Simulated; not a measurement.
# What PBEsol and r²SCAN cost for Ir2Bi2O7

The system is a periodic cell of composition Ir2Bi2O7. A run at the r²SCAN level (22 atoms, 6×6×6 k mesh) took 79 s, on 8 threads of an Arm Neoverse V1.

Cell: 22 atoms, space group Fd-3m, edges of 7.286 Å, angles of 60°, 12.43 Å³ per atom. Single points with forces, stress, bands on a path, DOS and populations, computed with an electronic-structure code. Settings: a 6×6×6 k mesh; no spin polarisation. Hardware for each run: 8 threads of an Arm Neoverse V1.

| Method | Basis | Gap (eV) | Pressure (GPa) | Largest force (eV/Å) | Wall time | Notes |
| --- | --- | --- | --- | --- | --- | --- |
| PBEsol | PAW, 420 eV | none | 0.0 | 0.000 | 52 s | also fields on a grid |
| r²SCAN | PAW, 500 eV | none | 2.1 | 0.103 | 79 s |  |

No cost ratio is given, since the runs differ in settings.

The r²SCAN run was launched with `dft run input.yaml --threads 8 --pin off --max-ram 22528MiB --backend cpu --events-out ev --progress --plain --runs-dir out`.

Times are wall-clock times, each measured once on a shared host, where other jobs can slow it. The program was a development build of December 2026, and later builds may differ in speed. Results belong to these settings; their convergence is not shown here.
